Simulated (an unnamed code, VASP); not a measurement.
Timings for LaYN2: PBE, HSE06 and more

The system is a crystal of composition LaYN2. A run at the HSE06 level (8 atoms, 4×2×4 k mesh) needed 2.5 min in the unnamed code, on 4 threads of an Arm Neoverse V2.

Cell: 8 atoms, space group Pmn2_1, edges of 4.044, 7.135 and 5.399 Å, angles of 90°, 19.47 Å³ per atom. Single points with forces, stress and bands on a path, computed with the unnamed code. Settings: no spin polarisation. Each one ran with 4 threads of an Arm Neoverse V2.

Method  Basis        k mesh  Gap (eV)  Pressure (GPa)  Largest force (eV/Å)  Wall time  Notes
PBE     PAW, 420 eV  6×4×6   1.73      0.6             0.041                 22 s       also fields on a grid
r²SCAN  PAW, 500 eV  6×4×6   2.01      0.0             0.004                 26 s       also fields on a grid
HSE06   PAW, 420 eV  4×2×4   2.72      −1.0            0.069                 2.5 min
PBE0    PAW, 420 eV  4×2×4   3.45      −1.0            0.063                 2.5 min

No ratio to PBE is drawn for r²SCAN, HSE06 or PBE0, since the runs differ in settings.

Starting cell: 8 atoms, space group Pmn2_1, edges of 4.021, 7.081 and 5.536 Å, angles of 90°, 19.70 Å³ per atom. Relaxation of cell and atoms, run with VASP 6.6.1. Settings: plane waves to 660 eV with PAW (La, N, Y_sv); a 6×4×4 k mesh; no spin polarisation; r²SCAN. Result: relaxed volume 19.43 Å³/atom, gap 1.95 eV.

The HSE06 run was launched with:
    dft run input.yaml --threads 4 --pin off --max-ram 6451MiB --backend cpu --events-out ev --progress --plain --runs-dir out

Each time is the wall time of a single run on a shared host, where other jobs can slow it. The times of the unnamed code are those of a development build of December 2026. Gaps are read on the k mesh, which can miss the band edges. Results belong to these settings; their convergence is not shown here.
